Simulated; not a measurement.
# What PBE and CCSD(T) cost for CH7AlN2Sn

CH7AlN2Sn has 12 atoms, and is taken here as neutral and with spin multiplicity 1. A run at the CCSD(T)/def2-TZVPP level (283 basis functions) took 15 s, on one NVIDIA H100 GPU and 2 threads of an AMD EPYC 7R13 (Zen 3). Every run below took under a minute.

Neighbour distances include: Al–Sn 3.03 Å, Sn–N 2.04 to 2.23 Å, Al–N 1.92 Å, C–N 1.26 Å. Single points, run with an electronic-structure code. Settings: core potential. Each one ran with one NVIDIA H100 GPU and 2 threads of an AMD EPYC 7R13 (Zen 3).

| Method | Basis | Energy (hartree) | Correlation energy (hartree) | HOMO–LUMO gap (eV) | Dipole (D) | Wall time | Notes |
| --- | --- | --- | --- | --- | --- | --- | --- |
| PBE-D4 | def2-TZVPP (283 functions) | −608.32845 | – | 3.00 | 2.42 | 8.0 s | also forces |
| r²SCAN-D4 | def2-TZVPP (283 functions) | −608.61891 | – | 3.43 | 2.49 | 7.5 s | also forces |
| PBE0-D4 | def2-TZVPP (283 functions) | −608.36564 | – | 5.22 | – | 9.0 s |  |
| ωB97M-V | def2-TZVPP (283 functions) | −608.51445 | – | 9.43 | 2.58 | 13 s | also forces |
| ωB97X-V | def2-TZVPP (283 functions) | −608.54032 | – | 9.65 | – | 11 s |  |
| B2PLYP | def2-TZVPP (283 functions) | −608.20039 | – | – | – | 10 s | 12 frozen orbitals |
| MP2 | def2-QZVPP (533 functions) | −607.47578 | −1.25364 | – | – | 9.0 s | 12 frozen orbitals |
| CCSD(T) | def2-TZVPP (283 functions) | −607.26956 | −1.06409 | – | – | 15 s | 12 frozen orbitals |

No ratio to PBE-D4/def2-TZVPP is drawn for the higher levels, because of different settings or a GPU on a shared host.

The CCSD(T)/def2-TZVPP run was launched with `dft run in.yaml --threads 2 --pin off --events-out ev --progress --plain --max-ram 32768MiB --backend cuda --devices 0, --max-vram 18GiB`.

Each time is the wall time of a single run on a shared host, where other jobs can slow it. Other jobs may have used the GPU too. The times of the program are those of a development build of December 2026. Unless noted, its times include a search for a lower state from other starts. Results belong to these settings; their convergence is not shown here.
